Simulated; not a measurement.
CH6GaInO: results and run times by method

CH6GaInO (SMILES [CH3][GaH][O][InH2]) has 10 atoms, and is taken here as neutral and with spin multiplicity 1. A run at the CCSD(T)/def2-TZVPP level (244 basis functions) took 4.6 min, on 4 threads of an Arm Neoverse V1. Every run below took under five minutes.

Neighbour distances include: In–O 1.98 Å, Ga–O 1.78 Å, Ga–C 1.97 Å, In–H 1.71 to 1.72 Å. Single points, computed with an electronic-structure code. Settings: core potential. Each run used 4 threads of an Arm Neoverse V1.

Method     Basis                       Energy (hartree)  Correlation energy (hartree)  HOMO–LUMO gap (eV)  Dipole (D)  Wall time  Notes
BLYP-D4    def2-TZVPP (244 functions)  −2231.99509       –                             3.64                –           2.6 s
revPBE-D4  def2-TZVPP (244 functions)  −2231.88381       –                             3.77                –           2.5 s
B97M-V     def2-TZVPP (244 functions)  −2231.61254       –                             4.11                –           11 s
r²SCAN-D4  def2-TZVPP (244 functions)  −2231.99472       –                             4.29                1.61        6.5 s      also forces
BHLYP-D4   def2-TZVPP (244 functions)  −2231.83259       –                             7.62                –           4.3 s
HSE06-D4   def2-TZVPP (244 functions)  −2231.60198       –                             5.02                –           4.2 s
PBE0-D4    def2-TZVPP (244 functions)  −2231.61067       –                             5.78                –           3.9 s
PBE-QIDH   def2-TZVPP (244 functions)  −2231.05094       –                             –                   –           7.0 s      15 frozen orbitals
MP2        def2-QZVPP (465 functions)  −2230.20959       −1.41388                      –                   –           26 s       15 frozen orbitals
RPA@PBE    def2-TZVPP (244 functions)  −2230.13786       −1.47121                      –                   –           7.0 s      15 frozen orbitals
CCSD(T)    def2-TZVPP (244 functions)  −2229.74429       −0.99671                      –                   –           4.6 min    15 frozen orbitals

At the same numerical settings on the same kind of machine, PBE-QIDH/def2-TZVPP took about 2.7 times as long as BLYP-D4/def2-TZVPP, RPA@PBE/def2-TZVPP about 2.7 times and CCSD(T)/def2-TZVPP about 110 times. No ratio to BLYP-D4/def2-TZVPP is drawn for r²SCAN-D4/def2-TZVPP or MP2/def2-QZVPP, since the runs differ in settings.

The CCSD(T)/def2-TZVPP run was launched with:
    dft run in.yaml --threads 4 --pin off --events-out ev --progress --plain --max-ram 10444MiB

Times are wall-clock times, each measured once on a shared host, where other jobs can slow it. The program was a development build of December 2026, and later builds may differ in speed. Unless noted, its times include a search for a lower state from other starts. The results hold for the settings shown, and need not be converged.
